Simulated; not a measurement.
# The cost of calculations on C3H5AlO

C3H5AlO has 10 atoms, and is taken here with a charge of −1 and with spin multiplicity 2. A run at the PBE-QIDH/cc-pVTZ level (224 basis functions) needed 14 s, on 2 threads of an AMD EPYC 7B13 (Zen 3). Every run below took under a minute.

Neighbour distances include: Al–O 1.77 Å, Al–C 1.88 to 2.16 Å, C–O 1.38 Å, C–C 1.36 to 1.48 Å. Single point, run with an electronic-structure code. Settings: x2c-TZVPPall (236 functions); unrestricted. B3LYP-D3(BJ) took 9.0 s on 2 threads of an AMD EPYC 7B13 (Zen 3). Result: energy −435.62559 hartree.

Another geometry was used too. Neighbour distances include: Al–O 1.72 Å, Al–C 1.80 to 2.13 Å, C–O 1.40 Å, C–C 1.29 to 1.44 Å. The geometry need not be a minimum. Single point, computed with an electronic-structure code. Settings: cc-pVTZ (224 functions); unrestricted. PBE-QIDH (9 frozen orbitals) took 14 s on 2 threads of an AMD EPYC 7B13 (Zen 3). Result: energy −434.54194 hartree.

The PBE-QIDH/cc-pVTZ run was launched with `dft run in.yaml --threads 2 --pin off --events-out ev --progress --plain --max-ram 4352MiB`.

Times are wall-clock times, each measured once on a shared host, where other jobs can slow it. The program was a development build of December 2026, and later builds may differ in speed. Unless noted, its times include a search for a lower state from other starts. Results belong to these settings; their convergence is not shown here.
